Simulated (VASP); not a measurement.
Ba2NF at 5 levels of theory: results, times and hardware

The system is a crystal of composition Ba2NF. A run at the HSE06 level (4 atoms, 3×3×2 k mesh) took 4.5 min in VASP, with 1 MPI rank on an Intel Xeon.

Cell: 4 atoms, space group P4/mmm, edges of 4.108, 4.108 and 5.599 Å, angles of 90°, 23.62 Å³ per atom. Single points with forces and stress, run with VASP 6.6.1. Settings: plane waves to 520 eV with PAW (Ba_sv, F, N); no spin polarisation.

Method  k mesh  Gap (eV)  Pressure (GPa)  Wall time  Hardware                           Notes
PBE     5×5×4   none      0.1             2.0 min    1 MPI rank, AMD EPYC 7R13 (Zen 3)  also bands on a path
revPBE  5×5×4   none      1.7             2.0 min    1 MPI rank, AMD EPYC 7R13 (Zen 3)  also bands on a path
TPSS    5×5×4   none      −0.7            7.3 min    1 MPI rank, AMD EPYC 7R13 (Zen 3)  also bands on a path
r²SCAN  5×5×4   none      −0.9            8.3 min    1 MPI rank, AMD EPYC 7R13 (Zen 3)  also bands on a path
HSE06   3×3×2   0.08      −0.2            4.5 min    1 MPI rank, Intel Xeon

With matching settings and hardware, r²SCAN took about 4.2 times as long as PBE. No ratio to PBE is drawn for HSE06, since the runs differ in hardware and settings. The time of HSE06 includes a first step with PBE, which took 10 s.

The starting cell is the same as above. Relaxation of cell and atoms, run with VASP 6.6.1. Settings: plane waves to 660 eV with PAW (Ba_sv, F, N); a 6×6×4 k mesh; no spin polarisation. r²SCAN took 14 min with 1 MPI rank on an AMD EPYC (Zen 3). Result: relaxed volume 23.26 Å³/atom, no gap.

The time of r²SCAN includes a first relaxation with PBE, which took 3.6 min.

Each step of the HSE06 run was launched with:
    mpirun -np 1 vasp_std > vasp.out

Each time is the wall time of a single run on a host shared with other jobs, which makes it rough. Gaps are read on the k mesh, which can miss the band edges. The results hold for the settings shown, and need not be converged.
